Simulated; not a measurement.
LaAlH6: results and run times by method

The system is a crystal of composition LaAlH6. A relaxation of cell and atoms at the r²SCAN+rVV10 level (8 atoms, 6×6×6 k mesh) took 41 s, on 4 threads of an Intel Xeon at 2.5 GHz (Skylake/Cascade Lake). Every run below took under a minute.

Starting cell: 8 atoms, space group Fm-3m, edges of 5.638 Å, angles of 60°, 15.84 Å³ per atom. Relaxation of cell and atoms, computed with an electronic-structure code. Settings: plane waves to 500 eV with PAW; a 6×6×6 k mesh; no spin polarisation. r²SCAN+rVV10 took 41 s on 4 threads of an Intel Xeon at 2.5 GHz (Skylake/Cascade Lake). Result: relaxed volume 15.81 Å³/atom, gap 2.26 eV.

Starting cell: 8 atoms, space group Fm-3m, edges of 4.778 Å, angles of 60°, 9.64 Å³ per atom. Relaxation of cell and atoms, computed with an electronic-structure code. Settings: plane waves to 420 eV with PAW; a 6×6×6 k mesh; no spin polarisation. PBEsol took 15 s on 4 threads of an Intel Xeon at 2.5 GHz (Skylake/Cascade Lake). Result: relaxed volume 15.84 Å³/atom, gap 1.86 eV.

The r²SCAN+rVV10 run was launched with:
    dft run input.yaml --threads 4 --pin off --max-ram 4608MiB --backend cpu --events-out ev --progress --plain --runs-dir out

Each time is the wall time of a single run on a host shared with other jobs, which makes it rough. The times of the program are those of a development build of December 2026. Gaps are read on the k mesh, which can miss the band edges. Results belong to these settings; their convergence is not shown here.
